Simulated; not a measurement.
# C2H4SSi at 6 levels of theory: results, times and hardware

C2H4SSi has 8 atoms, and is taken here as neutral and with spin multiplicity 1. A run at the CCSD(T)/def2-TZVPP level (202 basis functions) needed 42 s, on 2 threads of an Arm Neoverse V2. Every run below took under a minute.

Neighbour distances include: C–S 1.67 Å, Si–C 1.82 Å, C–C 1.21 Å, S–H 1.35 Å. Single points, run with an electronic-structure code. Settings: def2-TZVPP (202 functions). Each run used 2 threads of an Arm Neoverse V2.
- PBE-D4: 1.8 s; energy −765.86449 hartree
- r²SCAN-D4: 3.6 s; energy −766.18449 hartree
- B3LYP-D4: 2.0 s; energy −766.34102 hartree
- PBE0-D4: 2.4 s; energy −765.92913 hartree, HOMO–LUMO gap 6.21 eV
- ωB97M-V: 7.5 s; energy −766.20560 hartree
- CCSD(T) (12 frozen orbitals): 42 s; energy −765.19313 hartree, correlation energy −0.67220 hartree

At the same numerical settings on the same kind of machine, r²SCAN-D4 took about 2.1 times as long as PBE-D4, ωB97M-V about 4.3 times and CCSD(T) about 24 times.

The CCSD(T) run was launched with `dft run in.yaml --threads 2 --pin off --events-out ev --progress --plain --max-ram 4352MiB`.

Each time is the wall time of a single run on a host shared with other jobs, which makes it rough. The program was a development build of December 2026, and later builds may differ in speed. Unless noted, its times include a search for a lower state from other starts. The results hold for the settings shown, and need not be converged.
